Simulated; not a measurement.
# MgAlHClF at 6 levels of theory: results, times and hardware

MgAlHClF (SMILES [F][Mg][AlH][Cl]) has 5 atoms, and is taken here as neutral and with spin multiplicity 1. A run at the CCSD(T)/def2-TZVPP level (161 basis functions) finished in 47 s, on 2 threads of an Arm Neoverse V1.

Neighbour distances: Al–Cl 2.12 Å, Mg–Al 2.70 Å, Mg–F 1.76 Å, Al–H 1.59 Å. Single points, computed with an electronic-structure code. Settings: def2-TZVPP (161 functions). Each run used 2 threads of an Arm Neoverse V1.

| Method | Energy (hartree) | Correlation energy (hartree) | HOMO–LUMO gap (eV) | Wall time | Notes |
| --- | --- | --- | --- | --- | --- |
| PBE-D4 | −1002.80694 | – | – | 2.5 s |  |
| r²SCAN-D4 | −1003.22297 | – | – | 5.5 s |  |
| B3LYP-D4 | −1003.41561 | – | – | 3.7 s |  |
| PBE0-D4 | −1002.88405 | – | 4.69 | 6.0 s |  |
| ωB97M-V | −1003.27314 | – | – | 11 s |  |
| CCSD(T) | −1002.01574 | −0.76445 | – | 47 s | 12 frozen orbitals |

With matching settings and hardware, CCSD(T) took about 13 times as long as B3LYP-D4.

Neighbour distances at the start: Al–Cl 2.02 Å, Mg–Al 2.50 Å, Mg–F 1.70 Å, Al–H 1.57 Å. Geometry optimisations, run with an electronic-structure code.

| Method | Basis | Energy (hartree) | Dipole (D) | Wall time | Hardware | Notes |
| --- | --- | --- | --- | --- | --- | --- |
| r²SCAN-D4 | def2-SVP (73 functions) | −1002.78558 | 1.40 | 21 s | 1 thread, Arm Neoverse V1 | no search from other starts |
| PBE0-D4 | def2-TZVP (143 functions) | −1002.88378 | 1.51 | 29 s | 2 threads, Arm Neoverse V1 |  |

No ratio is drawn from the two times, since the runs differ in hardware and settings.

The CCSD(T)/def2-TZVPP run was launched with `dft run in.yaml --threads 2 --pin off --events-out ev --progress --plain --max-ram 4352MiB`.

Times are wall-clock times, each measured once on a host shared with other jobs, which makes it rough. The times of the program are those of a development build of December 2026. Unless noted, its times include a search for a lower state from other starts. The results hold for the settings shown, and need not be converged.
